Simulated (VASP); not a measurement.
# Timings for RbCd4P3: PBE and r²SCAN

The system is a crystal of composition RbCd4P3. A run at the r²SCAN level (8 atoms, 5×5×5 k mesh) needed 5.4 min in VASP, with 1 MPI rank on an Intel Xeon 6975P-C (Granite Rapids).

Cell: 8 atoms, space group R-3m, edges of 4.380, 4.380 and 12.480 Å, angles of 79.9°, 100.1° and 120°, 25.38 Å³ per atom. Single point with forces, stress and fields on a grid, run with VASP 6.6.1. Settings: plane waves to 520 eV with PAW (Cd, P, Rb_sv); a 5×5×5 k mesh; no spin polarisation. r²SCAN took 5.4 min with 1 MPI rank on an Intel Xeon 6975P-C (Granite Rapids). Result: gap 0.29 eV, pressure 0.2 GPa, largest force 0.018 eV/Å.

The time of r²SCAN includes a first step with PBE, which took 78 s.

Another cell: 8 atoms, space group R-3m, edges of 4.462, 4.462 and 12.545 Å, angles of 79.8°, 100.2° and 120°, 26.46 Å³ per atom. Single point with forces and stress, computed with VASP 6.6.1. Settings: plane waves to 500 eV with PAW (Cd, P, Rb_sv); an 8×8×8 k mesh; no spin polarisation. PBE took 11 min with 1 MPI rank on an AMD EPYC (Zen 5). Result: no gap, pressure −1.1 GPa, largest force 0.328 eV/Å.

Each step of the r²SCAN run was launched with `mpirun -np 1 vasp_std > vasp.out`.

Times are wall-clock times, each measured once on a shared host, where other jobs can slow it. Gaps are read on the k mesh, which can miss the band edges. The results hold for the settings shown, and need not be converged.
